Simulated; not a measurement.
CFLiSi at 2 levels of theory: results, times and hardware

CFLiSi (SMILES [Li][Si]#CF) has 4 atoms, and is taken here as neutral and with spin multiplicity 1. A run at the r²SCAN-D4/def2-SVP level (55 basis functions) took 0.66 s, on 2 threads of an Arm Neoverse V2.

Neighbour distances: Si–C 1.70 Å, Li–Si 2.42 Å, C–F 1.36 Å. Single points, computed with an electronic-structure code. Hardware for each run: 2 threads of an Arm Neoverse V2.

Method     Basis                    Energy (hartree)  Wall time  Notes
r²SCAN-D4  def2-SVP (55 functions)  −434.53101        0.66 s     no search from other starts
HF         STO-3G (24 functions)    −428.18977        0.10 s

No cost ratio is given, since the runs differ in settings.

The r²SCAN-D4/def2-SVP run was launched with:
    dft run input.yaml --threads 2 --pin off --max-ram 4350MiB --events-out events.jsonl --progress --plain --runs-dir runs

Each time is the wall time of a single run on a shared host, where other jobs can slow it. The times of the program are those of a development build of December 2026. Unless noted, its times include a search for a lower state from other starts. The results hold for the settings shown, and need not be converged.
